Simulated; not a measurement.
# The cost of calculations on CH8B2O

CH8B2O has 12 atoms, and is taken here as neutral and with spin multiplicity 1. A run at the CCSD(T)/def2-TZVPP level (236 basis functions) took 1.8 min, on 4 threads of an Intel Xeon Platinum 8559C (Emerald Rapids), building on an earlier run. Every run below took under five minutes.

Neighbour distances include: C–O 1.41 Å, B–O 1.36 Å, B–B 1.81 Å, C–H 1.10 Å. Single points, computed with an electronic-structure code. Settings: no search from other starts; started from an earlier run. Each run used 4 threads of an Intel Xeon Platinum 8559C (Emerald Rapids).

| Method | Basis | Energy (hartree) | Correlation energy (hartree) | HOMO–LUMO gap (eV) | Dipole (D) | Wall time | Notes |
| --- | --- | --- | --- | --- | --- | --- | --- |
| LDA | def2-TZVP (172 functions) | −166.37954 | – | 6.13 | – | 0.55 s |  |
| PBE-D4 | def2-TZVP (172 functions) | −167.68524 | – | 6.26 | 1.35 | 1.1 s | also forces |
| B97M-V | def2-TZVP (172 functions) | −167.90994 | – | 6.91 | – | 3.4 s |  |
| r²SCAN-D4 | def2-TZVP (172 functions) | −167.81411 | – | 6.88 | – | 1.4 s |  |
| HF | def2-TZVP (172 functions) | −166.81500 | – | 15.61 | – | 0.55 s |  |
| BHLYP-D4 | def2-TZVP (172 functions) | −167.82628 | – | 11.17 | – | 1.3 s |  |
| CAM-B3LYP-D4 | def2-TZVP (172 functions) | −167.83247 | – | 11.22 | – | 1.3 s |  |
| PBE0-D4 | def2-TZVP (172 functions) | −167.71038 | – | 8.69 | – | 1.1 s |  |
| B2PLYP | def2-TZVP (172 functions) | −167.75731 | – | – | – | 2.0 s | 4 frozen orbitals |
| MP2 | def2-TZVP (172 functions) | −167.46060 | −0.64560 | – | – | 1.1 s | 4 frozen orbitals |
| RPA@PBE | def2-TZVP (172 functions) | −167.87631 | −1.10639 | – | – | 2.0 s | 4 frozen orbitals |
| CCSD(T) | def2-TZVPP (236 functions) | −167.55401 | −0.73703 | – | – | 1.8 min | 4 frozen orbitals |

No ratio to PBE-D4/def2-TZVP is drawn for the higher levels, since the runs differ in settings.

The CCSD(T)/def2-TZVPP run was launched with `dft run in.yaml --threads 4 --pin off --events-out ev --progress --plain --max-ram 3916MiB`.

Times are wall-clock times, each measured once on a host shared with other jobs, which makes it rough. The times of the program are those of a development build of December 2026. Results belong to these settings; their convergence is not shown here.
